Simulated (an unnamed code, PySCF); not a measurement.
# Timings for C4H11NSSi: CCSD(T) and more

C4H11NSSi (SMILES S[SiH2]N1CCCC1) has 18 atoms, and is taken here as neutral and with spin multiplicity 1. A run at the CCSD(T)/def2-SVP level (161 basis functions) took 44 s in the unnamed code, on 4 threads of an Arm Neoverse V2.

Neighbour distances include: Si–S 2.15 Å, Si–N 1.70 Å, C–N 1.45 to 1.46 Å, C–C 1.52 to 1.53 Å. NMR calculations with field gradients, run with PySCF 2.14.0 (with in-house routines). Settings: density fitting. Each run used 1 thread of an Arm Neoverse V1.
- revPBE (pcseg-1, 161 functions; also a triplet excitation): mean C shielding 149.2 ppm, mean H shielding 28.99 ppm, HOMO–LUMO gap 4.59 eV
- PBE0 (pcSseg-1, 188 functions; also fields on a grid): mean C shielding 146.6 ppm, mean H shielding 28.90 ppm, HOMO–LUMO gap 6.78 eV

Another geometry was used too. Neighbour distances include: Si–S 2.18 Å, Si–N 1.73 Å, C–N 1.47 Å, C–C 1.53 to 1.54 Å. Single points, computed with the unnamed code. Each one ran with 4 threads of an Arm Neoverse V2.
- MP2 (def2-TZVPP, 393 functions; 15 frozen orbitals): 12 s; energy −900.13108 hartree, correlation energy −1.19281 hartree
- CCSD(T) (def2-SVP, 161 functions; 15 frozen orbitals): 44 s; energy −899.53911 hartree, correlation energy −1.07451 hartree

No ratio is drawn from the two times, since the runs differ in settings.

Neighbour distances include: Si–S 2.15 Å, Si–N 1.70 Å, C–N 1.45 to 1.46 Å, C–C 1.52 to 1.53 Å. Single point, run with the unnamed code. Settings: def2-SVP (161 functions); no search from other starts. r²SCAN-D4 took 2.3 s on 4 threads of an Arm Neoverse V2. Result: energy −900.96601 hartree.

The CCSD(T)/def2-SVP run was launched with `dft run input.yaml --threads 4 --pin off --max-ram 7830MiB --events-out events.jsonl --progress --plain --runs-dir runs`.

Each time is the wall time of a single run on a host shared with other jobs, which makes it rough. The times of the unnamed code are those of a development build of December 2026. Unless noted, its times include a search for a lower state from other starts. Results belong to these settings; their convergence is not shown here.
